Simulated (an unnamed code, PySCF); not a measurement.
# The cost of calculations on C3H6BrF

C3H6BrF (SMILES FCCCBr) has 11 atoms, and is taken here as neutral and with spin multiplicity 1. A run at the CCSD(T)/def2-SVP level (118 basis functions) needed 29 s in the unnamed code, on 2 threads of an Arm Neoverse V1.

Neighbour distances: C–Br 1.97 Å, C–F 1.39 Å, C–C 1.52 Å, C–H 1.10 to 1.11 Å. Single points, computed with the unnamed code. Each one ran with 2 threads of an Arm Neoverse V1.
- MP2 (def2-TZVPP, 256 functions; 13 frozen orbitals): 10 s; energy −2790.08502 hartree, correlation energy −1.04495 hartree
- CCSD(T) (def2-SVP, 118 functions; 13 frozen orbitals): 29 s; energy −2789.37360 hartree, correlation energy −0.90470 hartree

No cost ratio is given, since the runs differ in settings.

Another geometry was used too. Neighbour distances: C–Br 1.92 Å, C–F 1.50 Å, C–C 1.51 to 1.52 Å, C–H 1.10 to 1.18 Å. TDDFT calculation with polarisability, computed with PySCF 2.14.0 (with in-house routines). Settings: def2-SVPD (172 functions); density fitting; CAM-B3LYP (5 singlets and 2 triplets). Result: lowest singlet excitation 6.29 eV, HOMO–LUMO gap 10.12 eV.

Another geometry was used too. Neighbour distances: C–Br 1.96 Å, C–F 1.37 Å, C–C 1.52 Å, C–H 1.09 Å. Single point, computed with the unnamed code. Settings: def2-SVP (118 functions); no search from other starts. r²SCAN-D4 took 3.0 s on 2 threads of an Arm Neoverse V1. Result: energy −2791.32542 hartree, HOMO–LUMO gap 6.25 eV.

The CCSD(T)/def2-SVP run was launched with `dft run input.yaml --threads 2 --pin off --max-ram 5220MiB --events-out events.jsonl --progress --plain --runs-dir runs`.

Each time is the wall time of a single run on a host shared with other jobs, which makes it rough. The unnamed code was a development build of December 2026, and later builds may differ in speed. Unless noted, its times include a search for a lower state from other starts. Results belong to these settings; their convergence is not shown here.
